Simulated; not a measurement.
# Timings for Si96C97: PBEsol and HSE06

The system is a supercell of composition Si96C97 with a charge of −1 per cell. A run at the HSE06 level (193 atoms, 1×1×1 shifted k mesh) finished in 4.1 min, on one NVIDIA GB300 GPU and 8 threads of an Arm Neoverse V2. Every run below took under five minutes.

Cell: 193 atoms, edges of 12.312, 15.994 and 10.076 Å, angles of 90°, 10.28 Å³ per atom. Single point with forces, populations and analysis of states, computed with an electronic-structure code. Settings: plane waves to 420 eV with PAW; a 1×1×1 shifted k mesh; spin-polarised; symmetry off. HSE06 took 4.1 min on one NVIDIA GB300 GPU and 8 threads of an Arm Neoverse V2. Result: largest force 0.410 eV/Å.

At one k point in this cell, the results of HSE06 may be off.

Starting cell: 193 atoms, edges of 12.312, 15.994 and 10.076 Å, angles of 90°, 10.28 Å³ per atom. Its atoms' positions may differ from those above. Relaxation of the atoms, computed with an electronic-structure code. Further output: populations. Settings: plane waves to 420 eV with PAW; a 1×1×1 shifted k mesh; spin-polarised; symmetry off. PBEsol took 99 s on one NVIDIA GB300 GPU and 8 threads of an Arm Neoverse V2. Result: gap 0.43 eV, net moment 1.00 μB.

The HSE06 run was launched with `dft run in.yaml --threads 8 --pin off --max-ram 118750MiB --runs-dir r --events-out ev --progress --plain --backend cuda --devices 0,`.

Each time is the wall time of a single run on a shared host, where other jobs can slow it. Other jobs may have used the GPU too. The times of the program are those of a development build of December 2026. With spin, its times can include a search for a lower state. Gaps lie between the cell's highest filled and lowest empty level on the k mesh. Results belong to these settings; their convergence is not shown here.
